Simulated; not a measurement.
# CH7AlN2O at 2 levels of theory: results, times and hardware

CH7AlN2O has 12 atoms, and is taken here as neutral and with spin multiplicity 3, which need not be its ground state. A run at the ωB97/STO-3G level (36 basis functions) took 18 s, on 4 threads of an Arm Neoverse V2. Every run below took under a minute.

Neighbour distances include: Al–O 1.75 Å, Al–N 1.98 Å, C–N 1.28 to 1.34 Å, Al–H 1.60 to 1.61 Å. Single points with forces, run with an electronic-structure code. Settings: unrestricted. Each one ran with 4 threads of an Arm Neoverse V2.
- BLYP (x2c-TZVPPall, 264 functions): 13 s; energy −469.99156 hartree, dipole 3.92 D
- ωB97 (STO-3G, 36 functions): 18 s; energy −463.35065 hartree, dipole 3.25 D

No ratio is drawn from the two times, since the runs differ in settings.

The ωB97/STO-3G run was launched with `dft run in.yaml --threads 4 --pin off --events-out ev --progress --plain --max-ram 10444MiB`.

Times are wall-clock times, each measured once on a host shared with other jobs, which makes it rough. The program was a development build of December 2026, and later builds may differ in speed. Unless noted, its times include a search for a lower state from other starts. Results belong to these settings; their convergence is not shown here.
